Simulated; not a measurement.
# How long does CCSD(T) take for SnSiH4F?

SnSiH4F has 7 atoms, and is taken here with a charge of +1 and with spin multiplicity 1. A run at the CCSD(T)/def2-TZVPP level (179 basis functions) took 95 s, on 2 threads of an Intel Xeon at 2.5 GHz.

Neighbour distances: Sn–Si 2.66 Å, Si–H 1.48 Å, F–H 0.92 Å. No bond of normal length joins HF and SnSiH3, which come within 2.88 Å. Single points, computed with an electronic-structure code. Settings: def2-TZVPP (179 functions); core potential. Each one ran with 2 threads of an Intel Xeon at 2.5 GHz.
- PBE-D4: 3.7 s; energy −605.55876 hartree
- r²SCAN-D4: 6.0 s; energy −605.81101 hartree
- B3LYP-D4: 5.5 s; energy −605.91699 hartree
- PBE0-D4: 5.5 s; energy −605.59519 hartree, HOMO–LUMO gap 3.00 eV
- ωB97M-V: 13 s; energy −605.70030 hartree
- CCSD(T) (10 frozen orbitals): 95 s; energy −604.56612 hartree, correlation energy −0.71446 hartree

At the same numerical settings on the same kind of machine, r²SCAN-D4 took about 1.6 times as long as PBE-D4, ωB97M-V about 3.5 times and CCSD(T) about 26 times.

The CCSD(T) run was launched with `dft run in.yaml --threads 2 --pin off --events-out ev --progress --plain --max-ram 4352MiB`.

Times are wall-clock times, each measured once on a host shared with other jobs, which makes it rough. The program was a development build of December 2026, and later builds may differ in speed. Unless noted, its times include a search for a lower state from other starts. The results hold for the settings shown, and need not be converged.
